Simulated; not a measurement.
# SrPdIn2: results and run times by method

The system is a crystal of composition SrPdIn2. A relaxation of cell and atoms at the r²SCAN level (8 atoms, 10×10×6 k mesh) finished in 12 min, on 1 thread of an Intel Xeon Platinum 8375C (Ice Lake).

Starting cell: 8 atoms, space group Cmcm, edges of 5.915, 5.915 and 7.979 Å, angles of 90°, 90° and 134.7°, 24.79 Å³ per atom. Relaxations of cell and atoms, run with an electronic-structure code. Settings: a 10×10×6 k mesh; no spin polarisation.

| Method | Basis | Relaxed volume (Å³/atom) | Gap (eV) | Wall time | Hardware |
| --- | --- | --- | --- | --- | --- |
| PBE | PAW, 420 eV | 25.34 | none | 5.4 min | 1 thread, Intel Xeon Platinum 8488C (Sapphire Rapids) |
| r²SCAN | PAW, 500 eV | 24.68 | none | 12 min | 1 thread, Intel Xeon Platinum 8375C (Ice Lake) |

No ratio is drawn from the two times, since the runs differ in hardware and settings.

The r²SCAN run was launched with `dft run input.yaml --threads 1 --pin off --max-ram 2560MiB --backend cpu --events-out ev --progress --plain --runs-dir out`.

Times are wall-clock times, each measured once on a shared host, where other jobs can slow it. The program was a development build of December 2026, and later builds may differ in speed. The results hold for the settings shown, and need not be converged.
